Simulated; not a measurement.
# What PBE and PBE0 cost for C3Si6

C3Si6 has 9 atoms, and is taken here with a charge of −1 and with spin multiplicity 2. A run at the PBE0-D4/def2-SVP level (150 basis functions) finished in 12 s, on 4 threads of an Arm Neoverse V1. Every run below took under a minute.

Neighbour distances: Si–Si 2.49 to 2.54 Å, Si–C 1.83 to 2.31 Å, C–C 1.49 to 1.60 Å. Single points, run with an electronic-structure code. Settings: def2-SVP (150 functions); unrestricted; no search from other starts. Hardware for each run: 4 threads of an Arm Neoverse V1.

| Method | Energy (hartree) | Wall time | Notes |
| --- | --- | --- | --- |
| PBE-D4 | −1849.54837 | 6.5 s | started from an earlier run |
| CAM-B3LYP-D4 | −1850.42713 | 13 s | started from an earlier run |
| PBE0-D4 | −1849.68081 | 12 s |  |

No ratio to PBE-D4 is drawn for CAM-B3LYP-D4 or PBE0-D4, because of different settings or a start from an earlier run. The highest filled level lies above zero in at least one run, where the extra charge is then held only by the finite basis.

The PBE0-D4 run was launched with `dft run in.yaml --threads 4 --pin off --events-out ev --progress --plain --max-ram 4787MiB`.

Times are wall-clock times, each measured once on a host shared with other jobs, which makes it rough. The program was a development build of December 2026, and later builds may differ in speed. Results belong to these settings; their convergence is not shown here.
